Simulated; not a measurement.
# What LDA and CCSD(T) cost for Mg3H5

Mg3H5 has 8 atoms, and is taken here with a charge of −1 and with spin multiplicity 1. A run at the CCSD(T)/def2-TZVPPD level (190 basis functions) finished in 83 s, on 4 threads of an Arm Neoverse V2, building on an earlier run.

Neighbour distances: Mg–Mg 2.85 to 2.98 Å, Mg–H 1.75 to 1.95 Å. Single points, computed with an electronic-structure code. Settings: no search from other starts. Hardware for each run: 4 threads of an Arm Neoverse V2.

| Method | Basis | Energy (hartree) | Correlation energy (hartree) | HOMO–LUMO gap (eV) | Wall time | Notes |
| --- | --- | --- | --- | --- | --- | --- |
| LDA | def2-TZVPD (150 functions) | −600.34841 | – | 1.83 | 0.75 s | started from an earlier run |
| revPBE-D4 | def2-TZVPD (150 functions) | −603.14646 | – | 1.85 | 1.2 s | started from an earlier run |
| B97M-V | def2-TZVPD (150 functions) | −603.15589 | – | 1.99 | 6.0 s | started from an earlier run |
| r²SCAN-D4 | def2-TZVPD (150 functions) | −603.16828 | – | 2.06 | 2.9 s | started from an earlier run |
| HF | STO-3G (32 functions) | −593.84527 | – | 10.31 | 0.10 s |  |
| B3LYP-D4 | def2-TZVPD (150 functions) | −603.34504 | – | 2.79 | 1.8 s | started from an earlier run |
| PBE0-D4 | def2-TZVPD (150 functions) | −602.93363 | – | 3.01 | 1.4 s | started from an earlier run |
| ωB97M-V | def2-TZVPD (150 functions) | −603.18982 | – | 5.59 | 6.0 s | started from an earlier run |
| MP2 | def2-TZVPD (150 functions) | −602.37968 | −0.66028 | – | 1.1 s | 3 frozen orbitals; started from an earlier run |
| RPA@PBE | def2-TZVPD (150 functions) | −602.80314 | −1.11671 | – | 2.6 s | 3 frozen orbitals; started from an earlier run |
| CCSD(T) | def2-TZVPPD (190 functions) | −602.47012 | −0.74928 | – | 83 s | 3 frozen orbitals; started from an earlier run |

No ratio to LDA/def2-TZVPD is drawn for the higher levels, because of different settings or a start from an earlier run. The highest filled level lies above zero in at least one run, where the extra charge is then held only by the finite basis.

The CCSD(T)/def2-TZVPPD run was launched with `dft run in.yaml --threads 4 --pin off --events-out ev --progress --plain --max-ram 3916MiB`.

Each time is the wall time of a single run on a host shared with other jobs, which makes it rough. The program was a development build of December 2026, and later builds may differ in speed. Results belong to these settings; their convergence is not shown here.
